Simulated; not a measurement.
# How long does r²SCAN take for TiH3O3Br?

TiH3O3Br has 8 atoms, and is taken here as neutral and with spin multiplicity 3, which need not be its ground state. A run at the r²SCAN-D4/def2-SVP level (120 basis functions) finished in 7.2 s, on 2 threads of an Arm Neoverse V2. Every run below took under ten seconds.

Neighbour distances: Ti–Br 2.58 Å, Ti–O 1.74 to 1.75 Å, Ti–H 2.34 Å, O–H 0.96 to 0.97 Å. Single points, computed with an electronic-structure code. Settings: unrestricted. Each one ran with 2 threads of an Arm Neoverse V2.

| Method | Basis | Energy (hartree) | Wall time | Notes |
| --- | --- | --- | --- | --- |
| r²SCAN-D4 | def2-SVP (120 functions) | −3650.44596 | 7.2 s | no search from other starts |
| HF | STO-3G (54 functions) | −3607.86468 | 3.6 s |  |

No ratio is drawn from the two times, since the runs differ in settings.

The r²SCAN-D4/def2-SVP run was launched with `dft run input.yaml --threads 2 --pin off --max-ram 5220MiB --events-out events.jsonl --progress --plain --runs-dir runs`.

Times are wall-clock times, each measured once on a shared host, where other jobs can slow it. The program was a development build of December 2026, and later builds may differ in speed. Unless noted, its times include a search for a lower state from other starts. Results belong to these settings; their convergence is not shown here.
